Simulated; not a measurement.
# Timings for WNH3S2O: LDA, CCSD(T) and more

WNH3S2O (SMILES [NH2][W]([OH])(=[S])=[S]) has 8 atoms, and is taken here as neutral and with spin multiplicity 1. A run at the CCSD(T)/def2-TZVPP level (244 basis functions) needed 4.6 min, on 4 threads of an Arm Neoverse V1. Every run below took under five minutes.

Neighbour distances include: W–S 2.13 Å, W–O 1.88 Å, W–N 1.92 Å, O–H 0.96 Å. Single points, computed with an electronic-structure code. Settings: core potential. Each run used 4 threads of an Arm Neoverse V1.

| Method | Basis | Energy (hartree) | Correlation energy (hartree) | HOMO–LUMO gap (eV) | Dipole (D) | Wall time | Notes |
| --- | --- | --- | --- | --- | --- | --- | --- |
| LDA | def2-TZVPP (244 functions) | −991.73782 | – | 2.79 | – | 1.6 s |  |
| BLYP-D4 | def2-TZVPP (244 functions) | −995.53833 | – | 2.77 | – | 3.0 s |  |
| B97M-V | def2-TZVPP (244 functions) | −995.31347 | – | 3.23 | – | 12 s |  |
| r²SCAN-D4 | def2-TZVPP (244 functions) | −995.47748 | – | 3.11 | 3.74 | 7.5 s | also forces |
| HSE06-D4 | def2-TZVPP (244 functions) | −995.09831 | – | 3.83 | – | 4.8 s |  |
| PBE0-D4 | def2-TZVPP (244 functions) | −995.11925 | – | 4.59 | – | 4.1 s |  |
| ωB97X-V | def2-TZVPP (244 functions) | −995.32428 | – | 8.73 | – | 11 s |  |
| B2PLYP | def2-TZVPP (244 functions) | −995.09564 | – | – | – | 8.0 s | 12 frozen orbitals |
| MP2 | def2-QZVPP (425 functions) | −994.22408 | −1.44974 | – | – | 22 s | 12 frozen orbitals |
| RPA@PBE | def2-TZVPP (244 functions) | −994.60183 | −1.93871 | – | – | 7.0 s | 12 frozen orbitals |
| CCSD(T) | def2-TZVPP (244 functions) | −994.11185 | −1.36698 | – | – | 4.6 min | 12 frozen orbitals |

With matching settings and hardware, B2PLYP/def2-TZVPP took about 5.2 times as long as LDA/def2-TZVPP, RPA@PBE/def2-TZVPP about 4.5 times and CCSD(T)/def2-TZVPP about 180 times. No ratio to LDA/def2-TZVPP is drawn for r²SCAN-D4/def2-TZVPP or MP2/def2-QZVPP, since the runs differ in settings.

The CCSD(T)/def2-TZVPP run was launched with `dft run in.yaml --threads 4 --pin off --events-out ev --progress --plain --max-ram 10444MiB`.

Each time is the wall time of a single run on a shared host, where other jobs can slow it. The times of the program are those of a development build of December 2026. Unless noted, its times include a search for a lower state from other starts. The results hold for the settings shown, and need not be converged.
